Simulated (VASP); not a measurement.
# How long does HSE06 take for Cu2BiS2?

The system is a crystal of composition Cu2BiS2. A run at the HSE06 level (5 atoms, 3×3×3 k mesh) needed 5.6 min in VASP, on one NVIDIA H100 GPU and 1 MPI rank on an AMD EPYC 7R13 (Zen 3).

Cell: 5 atoms, space group I4/mmm, edges of 3.868, 3.868 and 7.377 Å, angles of 74.8°, 74.8° and 90°, 20.51 Å³ per atom. Single point with forces and stress, run with VASP 6.6.1. Settings: plane waves to 520 eV with PAW (Bi_d, Cu, S); a 3×3×3 k mesh; no spin polarisation. HSE06 (PRECFOCK = Fast) took 5.6 min on one NVIDIA H100 GPU and 1 MPI rank on an AMD EPYC 7R13 (Zen 3). Result: no gap, pressure −7.0 GPa, largest force 0.220 eV/Å.

The time of HSE06 includes a first step with PBE, which took 76 s. A busy host probably lengthened the run of HSE06.

The starting cell is the same as above. Relaxation of cell and atoms, run with VASP 6.6.1. Settings: plane waves to 600 eV with PAW (Bi_d, Cu, S); a 5×5×5 k mesh; no spin polarisation. PBE took 11 min with 1 MPI rank on an Intel Xeon Platinum 8488C (Sapphire Rapids). Result: relaxed volume 18.15 Å³/atom, no gap.

Each step of the HSE06 run was launched with `mpirun -np 1 vasp_std > vasp.out`.

Each time is the wall time of a single run on a host shared with other jobs, which makes it rough. The 3×3×3 mesh is coarse, and a denser one would cost more. Results belong to these settings; their convergence is not shown here.
